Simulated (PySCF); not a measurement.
The cost of calculations on C3H9O3Pm

C3H9O3Pm has 16 atoms, and is taken here as neutral and with spin multiplicity 1. A run at the B3LYP level (162 basis functions) took 12 s in PySCF, on 4 threads of an AMD EPYC 7R43 (Zen 3), building on an earlier run. Every run below took under a minute.

Neighbour distances: Pm–O 2.13 Å, C–O 1.39 Å, C–H 1.12 Å. Single points with forces, computed with PySCF 2.14.0. Settings: Pm lcecp-1-SVP with ECP50, O def2-SVP, C def2-SVP, H def2-SVP (162 functions); density fitting; 4 f electrons in the core, outside the multiplicity; started from an earlier run. Each one ran with 4 threads of an AMD EPYC 7R43 (Zen 3).

Method  Energy (hartree)  HOMO–LUMO gap (eV)  Dipole (D)  Wall time
revPBE  −379.33452        3.27                0.11        12 s
TPSS    −379.46831        3.56                0.11        19 s
r²SCAN  −379.22274        3.94                0.11        19 s
B3LYP   −379.42190        4.85                0.11        12 s

No ratio to revPBE is drawn for TPSS, r²SCAN or B3LYP, because of a start from an earlier run.

The B3LYP run was launched with:
    OMP_NUM_THREADS=4 python run.py

Each time is the wall time of a single run on a shared host, where other jobs can slow it. The results hold for the settings shown, and need not be converged.
